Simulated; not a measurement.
# C5H4F2O2 at 2 levels of theory: results, times and hardware

C5H4F2O2 (SMILES FCC1=C(F)OC=CO1) has 13 atoms, and is taken here as neutral and with spin multiplicity 1. A run at the r²SCAN-D4/def2-SVP level (146 basis functions) took 1.6 s, on 4 threads of an Arm Neoverse V2. Every run below took under ten seconds.

Neighbour distances: C–F 1.33 to 1.38 Å, C–O 1.36 to 1.40 Å, C–C 1.32 to 1.50 Å, C–H 1.07 to 1.09 Å. Single points, run with an electronic-structure code. Each run used 4 threads of an Arm Neoverse V2.
- r²SCAN-D4 (def2-SVP, 146 functions; no search from other starts): 1.6 s; energy −542.30506 hartree
- HF (STO-3G, 49 functions): 0.18 s; energy −533.04808 hartree

No ratio is drawn from the two times, since the runs differ in settings.

The r²SCAN-D4/def2-SVP run was launched with `dft run input.yaml --threads 4 --pin off --max-ram 7830MiB --events-out events.jsonl --progress --plain --runs-dir runs`.

Times are wall-clock times, each measured once on a shared host, where other jobs can slow it. The program was a development build of December 2026, and later builds may differ in speed. Unless noted, its times include a search for a lower state from other starts. Results belong to these settings; their convergence is not shown here.
